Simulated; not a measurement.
# CdH2SO: results and run times by method

CdH2SO has 5 atoms, and is taken here as neutral and with spin multiplicity 3, which need not be its ground state. A run at the r²SCAN-D4/def2-SVP level (73 basis functions) finished in 3.9 s, on 2 threads of an Arm Neoverse V1. Every run below took under ten seconds.

Neighbour distances: Cd–O 2.21 Å, S–H 1.33 Å, O–H 0.96 Å. No bond of normal length joins CdHO and HS, which come within 3.19 Å. Single points, computed with an electronic-structure code. Settings: unrestricted. Each run used 2 threads of an Arm Neoverse V1.

| Method | Basis | Energy (hartree) | Wall time | Notes |
| --- | --- | --- | --- | --- |
| r²SCAN-D4 | def2-SVP (73 functions) | −642.07402 | 3.9 s | no search from other starts; core potential |
| HF | STO-3G (43 functions) | −5879.64898 | 2.4 s |  |

No cost ratio is given, since the runs differ in settings.

The r²SCAN-D4/def2-SVP run was launched with `dft run input.yaml --threads 2 --pin off --max-ram 5220MiB --events-out events.jsonl --progress --plain --runs-dir runs`.

Times are wall-clock times, each measured once on a host shared with other jobs, which makes it rough. The program was a development build of December 2026, and later builds may differ in speed. Unless noted, its times include a search for a lower state from other starts. The results hold for the settings shown, and need not be converged.
